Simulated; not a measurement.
What PBE and r²SCAN cost for CdSO5

The system is a periodic cell of composition CdSO5. A run at the r²SCAN level (28 atoms, 5×5×5 k mesh) needed 9.1 min, on 2 threads of an Arm Neoverse N1.

Starting cell: 28 atoms, space group P2_1/c, edges of 7.626, 7.453 and 8.149 Å, angles of 90°, 122.3° and 90°, 13.99 Å³ per atom. Relaxation of the atoms, computed with an electronic-structure code. Further output: populations and field gradients. Settings: plane waves to 420 eV with PAW; a 5×5×5 k mesh; no spin polarisation. PBE took 36 min on 2 threads of an Arm Neoverse N1. Result: no gap.

Cell: 28 atoms, space group P2_1/c, edges of 7.626, 7.453 and 8.149 Å, angles of 90°, 122.3° and 90°, 13.99 Å³ per atom. Single point with forces, stress, populations and field gradients, computed with an electronic-structure code. Settings: plane waves to 500 eV with PAW; a 5×5×5 k mesh; no spin polarisation. r²SCAN took 9.1 min on 2 threads of an Arm Neoverse N1. Result: no gap, pressure −3.9 GPa, largest force 0.688 eV/Å.

The forces show that the atoms are well away from equilibrium.

The r²SCAN run was launched with:
    dft run input.yaml --threads 2 --pin off --max-ram 5120MiB --backend cpu --events-out ev --progress --plain --runs-dir out

Times are wall-clock times, each measured once on a host shared with other jobs, which makes it rough. The program was a development build of December 2026, and later builds may differ in speed. The results hold for the settings shown, and need not be converged.
